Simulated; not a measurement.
C2H10BNO2Si: results and run times by method

C2H10BNO2Si has 17 atoms, and is taken here as neutral and with spin multiplicity 1. A run at the CCSD(T)/def2-TZVPP level took 14 s, on one NVIDIA H100 GPU and 2 threads of an AMD EPYC 7R13 (Zen 3). Every run below took under a minute.

Neighbour distances include: Si–N 1.75 Å, C–O 1.40 Å, B–O 1.37 Å, B–N 1.43 Å. Single points, computed with an electronic-structure code. Settings: def2-TZVPP.

Method     Energy (hartree)  Dipole (D)  Wall time  Hardware                                            Notes
LDA        −598.31415        1.99        0.97 s     8 threads, AMD EPYC 9R45 (Zen 5)                    also forces
PBE-D4     −601.52449        1.95        1.3 s      8 threads, AMD EPYC 9R45 (Zen 5)                    also forces
B97M-V     −601.93770        2.06        3.8 s      8 threads, AMD EPYC 9R45 (Zen 5)                    also forces
r²SCAN-D4  −601.85760        2.00        1.9 s      8 threads, AMD EPYC 9R45 (Zen 5)                    also forces
B3LYP-D4   −602.11096        1.99        2.3 s      8 threads, AMD EPYC 9R45 (Zen 5)                    also forces
PBE0-D4    −601.57952        1.99        2.3 s      8 threads, AMD EPYC 9R45 (Zen 5)                    also forces
ωB97M-V    −601.90601        2.02        4.4 s      8 threads, AMD EPYC 9R45 (Zen 5)                    also forces
PBE-QIDH   −601.44555        –           2.9 s      8 threads, AMD EPYC 9R45 (Zen 5)
MP2        −600.89603        –           2.2 s      8 threads, AMD EPYC 9R45 (Zen 5)
CCSD(T)    −601.00301        –           14 s       1 × NVIDIA H100 + 2 threads, AMD EPYC 7R13 (Zen 3)

On like hardware and at like settings, r²SCAN-D4 took about 1.4 times as long as PBE-D4, and ωB97M-V about 3.4 times. No ratio to PBE-D4 is drawn for PBE-QIDH, MP2 or CCSD(T), since the runs differ in hardware or settings.

The MP2 run was launched with:
    dft run input.yaml --threads 8 --pin off --max-ram 18432MiB --backend cpu --events-out ev --progress --plain --runs-dir out

Times are wall-clock times, each measured once on a shared host, where other jobs can slow it. Other jobs may have used the GPU too. The program was a development build of December 2026, and later builds may differ in speed. Unless noted, its times include a search for a lower state from other starts. Results belong to these settings; their convergence is not shown here.
